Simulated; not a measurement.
# How long does CCSD(T) take for B2Cl2F4?

B2Cl2F4 has 8 atoms, and is taken here as neutral and with spin multiplicity 1. A run at the CCSD(T)/def2-SVP level (120 basis functions) took 30 s, on 2 threads of an Arm Neoverse V2. Every run below took under a minute.

Neighbour distances: Cl–F 1.81 Å, B–Cl 1.75 to 2.14 Å, B–F 1.30 to 1.32 Å, B–B 1.92 Å. Single points, run with an electronic-structure code. Hardware for each run: 2 threads of an Arm Neoverse V2.
- MP2 (def2-TZVPP, 270 functions; 16 frozen orbitals): 12 s; energy −1368.02447 hartree, correlation energy −1.61893 hartree
- CCSD(T) (def2-SVP, 120 functions; 16 frozen orbitals): 30 s; energy −1366.79415 hartree, correlation energy −1.27887 hartree

No ratio is drawn from the two times, since the runs differ in settings.

The CCSD(T)/def2-SVP run was launched with `dft run input.yaml --threads 2 --pin off --max-ram 5220MiB --events-out events.jsonl --progress --plain --runs-dir runs`.

Each time is the wall time of a single run on a host shared with other jobs, which makes it rough. The program was a development build of December 2026, and later builds may differ in speed. Unless noted, its times include a search for a lower state from other starts. Results belong to these settings; their convergence is not shown here.
